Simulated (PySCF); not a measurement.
# Timings for C15H19BrO: PBE, B3LYP and more

C15H19BrO (SMILES C=C1CCC(C)(c2cc(O)c(C)cc2Br)C1C) has 36 atoms, and is taken here as neutral and with spin multiplicity 1. An NMR calculation at the B3LYP/pcSseg-1 level (408 basis functions) took 5.1 min in PySCF, on 1 thread of an Intel Xeon at 2.3 GHz. Every run below took under ten minutes.

Neighbour distances include: C–Br 1.92 Å, C–O 1.36 Å, C–C 1.32 to 1.55 Å, O–H 0.96 Å. NMR calculations, run with PySCF 2.14.0 (with in-house routines). Settings: pcSseg-1 (408 functions); density fitting. Each one ran with 1 thread of an Intel Xeon at 2.3 GHz.

| Method | Mean C shielding (ppm) | Mean H shielding (ppm) | HOMO–LUMO gap (eV) | Wall time |
| --- | --- | --- | --- | --- |
| PBE | 92.2 | 28.67 | 4.13 | 7.6 min |
| B3LYP | 90.1 | 28.90 | 5.66 | 5.1 min |
| PBE0 | 96.3 | 28.76 | 6.05 | 5.2 min |

On like hardware and at like settings, PBE0 took about 0.69 times as long as PBE. A ratio under one can come from fewer iterations or a quieter host.

Times are wall-clock times, each measured once on a host shared with other jobs, which makes it rough. The results hold for the settings shown, and need not be converged.
